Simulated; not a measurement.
CdSiH3OCl: results and run times by method

CdSiH3OCl has 7 atoms, and is taken here as neutral and with spin multiplicity 1. A geometry optimisation at the PBE0-D4/def2-TZVP level (163 basis functions) needed 68 s, on 4 threads of an Arm Neoverse V1.

Neighbour distances include: Cd–Cl 2.24 Å, Cd–Si 3.18 Å, Cd–O 1.96 Å, Si–O 1.61 Å. Single points, computed with an electronic-structure code. Each one ran with 2 threads of an Arm Neoverse V2.

Method     Basis                    Energy (hartree)  HOMO–LUMO gap (eV)  Wall time  Notes
r²SCAN-D4  def2-SVP (96 functions)  −994.16195        2.82                1.9 s      no search from other starts; core potential
HF         STO-3G (53 functions)    −6227.46623       –                   0.42 s

No cost ratio is given, since the runs differ in settings.

Neighbour distances at the start include: Cd–Cl 2.24 Å, Cd–Si 3.18 Å, Cd–O 1.96 Å, Si–O 1.61 Å. Geometry optimisation, run with an electronic-structure code. Settings: def2-TZVP (163 functions); core potential. PBE0-D4 took 68 s on 4 threads of an Arm Neoverse V1. Result: energy −994.27146 hartree, dipole 0.01 D.

The PBE0-D4/def2-TZVP run was launched with:
    dft run in.yaml --threads 4 --pin off --events-out ev --progress --plain --max-ram 10444MiB

Each time is the wall time of a single run on a shared host, where other jobs can slow it. The program was a development build of December 2026, and later builds may differ in speed. Unless noted, its times include a search for a lower state from other starts. The results hold for the settings shown, and need not be converged.
